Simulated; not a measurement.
# ZnIn2O4: results and run times by method

The system is a crystal of composition ZnIn2O4. A run at the HSE06 level (14 atoms, 4×4×4 k mesh) finished in 1.8 min, on one NVIDIA H100 GPU and 2 threads of an AMD EPYC 7R13 (Zen 3). Every run below took under five minutes.

Cell: 14 atoms, space group Fd-3m, edges of 6.311 Å, angles of 60°, 12.70 Å³ per atom. Single points with forces, stress and bands on a path, run with an electronic-structure code. Settings: no spin polarisation. Each run used one NVIDIA H100 GPU and 2 threads of an AMD EPYC 7R13 (Zen 3).

| Method | Basis | k mesh | Gap (eV) | Pressure (GPa) | Largest force (eV/Å) | Wall time |
| --- | --- | --- | --- | --- | --- | --- |
| PBE | PAW, 420 eV | 6×6×6 | 1.38 | 6.2 | 0.180 | 4.7 s |
| r²SCAN | PAW, 500 eV | 6×6×6 | 1.92 | 0.0 | 0.000 | 12 s |
| HSE06 | PAW, 420 eV | 4×4×4 | 2.95 | −0.3 | 0.214 | 1.8 min |
| PBE0 | PAW, 420 eV | 4×4×4 | 3.64 | −0.5 | 0.211 | 1.8 min |

No ratio to PBE is drawn for r²SCAN, HSE06 or PBE0, since the runs differ in settings.

Starting cell: 14 atoms, space group Fd-3m, edges of 6.403 Å, angles of 60°, 13.26 Å³ per atom. Relaxations of the atoms, computed with an electronic-structure code. Settings: a 6×6×6 k mesh; no spin polarisation.

| Method | Basis | Gap (eV) | Wall time | Hardware |
| --- | --- | --- | --- | --- |
| PBEsol | PAW, 420 eV | 1.08 | 8.5 s | 4 threads, virtual AMD Turin (Zen 5) |
| r²SCAN | PAW, 500 eV | 1.72 | 61 s | 4 threads, Intel Xeon at 2.5 GHz (Skylake/Cascade Lake) |

No cost ratio is given, since the runs differ in hardware and settings.

The r²SCAN (relaxation) run was launched with `dft run input.yaml --threads 4 --pin off --max-ram 10240MiB --backend cpu --events-out ev --progress --plain --runs-dir out`.

Each time is the wall time of a single run on a host shared with other jobs, which makes it rough. Other jobs may have used the GPU too. The program was a development build of December 2026, and later builds may differ in speed. Gaps are read on the k mesh, which can miss the band edges. The results hold for the settings shown, and need not be converged.
